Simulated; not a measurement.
How long does CCSD(T) take for C6H7ClO?

C6H7ClO (SMILES OC1=CCCC=C1Cl) has 15 atoms, and is taken here as neutral and with spin multiplicity 1. A run at the CCSD(T)/def2-SVP level (151 basis functions) finished in 1.8 min, on 2 threads of an Intel Xeon at 2.5 GHz (Skylake/Cascade Lake). Every run below took under five minutes.

Neighbour distances include: C–Cl 1.76 Å, C–O 1.36 Å, C–C 1.35 to 1.54 Å, O–H 0.98 Å. Single points, run with an electronic-structure code. Each run used 2 threads of an Intel Xeon at 2.5 GHz (Skylake/Cascade Lake).

Method   Basis                       Energy (hartree)  Correlation energy (hartree)  Wall time  Notes
MP2      def2-TZVPP (357 functions)  −767.12918        −1.39916                      47 s       12 frozen orbitals
CCSD(T)  def2-SVP (151 functions)    −766.45527        −1.22734                      1.8 min    12 frozen orbitals

No ratio is drawn from the two times, since the runs differ in settings.

Another geometry was used too. Neighbour distances include: C–Cl 1.74 Å, C–O 1.36 Å, C–C 1.33 to 1.53 Å, O–H 0.97 Å. Single point, computed with an electronic-structure code. Settings: def2-SVP (151 functions); no search from other starts. r²SCAN-D4 took 6.3 s on 2 threads of an Intel Xeon at 2.5 GHz (Skylake/Cascade Lake). Result: energy −767.67043 hartree, HOMO–LUMO gap 3.39 eV.

The CCSD(T)/def2-SVP run was launched with:
    dft run input.yaml --threads 2 --pin off --max-ram 5220MiB --events-out events.jsonl --progress --plain --runs-dir runs

Each time is the wall time of a single run on a host shared with other jobs, which makes it rough. The times of the program are those of a development build of December 2026. Unless noted, its times include a search for a lower state from other starts. The results hold for the settings shown, and need not be converged.
